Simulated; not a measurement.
How long does MP2 take for Be9O9?

Be9O9 has 18 atoms, and is taken here as neutral and with spin multiplicity 1. A run at the MP2/def2-SVP level (207 basis functions) took 5.5 s, on 4 threads of an Arm Neoverse V1, building on an earlier run. Every run below took under a minute.

Neighbour distances: Be–O 1.43 Å. Single points, computed with an electronic-structure code. Settings: no search from other starts. Each one ran with 4 threads of an Arm Neoverse V1.

Method     Basis                      Energy (hartree)  Correlation energy (hartree)  HOMO–LUMO gap (eV)  Wall time  Notes
LDA        def2-TZVP (450 functions)  −804.62895        –                             5.44                4.7 s      started from an earlier run
PBE-D4     def2-TZVP (450 functions)  −810.25145        –                             5.30                8.5 s      started from an earlier run
r²SCAN-D4  def2-TZVP (450 functions)  −810.83712        –                             6.10                17 s       started from an earlier run; also forces
HF         6-31++G** (324 functions)  −806.80681        –                             –                   25 s       also forces
B3LYP-D4   def2-TZVP (450 functions)  −811.35211        –                             6.99                20 s       started from an earlier run
PBE0-D4    def2-TZVP (450 functions)  −810.27939        –                             7.49                21 s       started from an earlier run
MP2        def2-SVP (207 functions)   −807.92401        −1.88120                      –                   5.5 s      9 frozen orbitals; started from an earlier run

No ratio to PBE-D4/def2-TZVP is drawn for the higher levels, because of different settings or a start from an earlier run.

The MP2/def2-SVP run was launched with:
    dft run in.yaml --threads 4 --pin off --events-out ev --progress --plain --max-ram 6963MiB

Each time is the wall time of a single run on a host shared with other jobs, which makes it rough. The times of the program are those of a development build of December 2026. The results hold for the settings shown, and need not be converged.
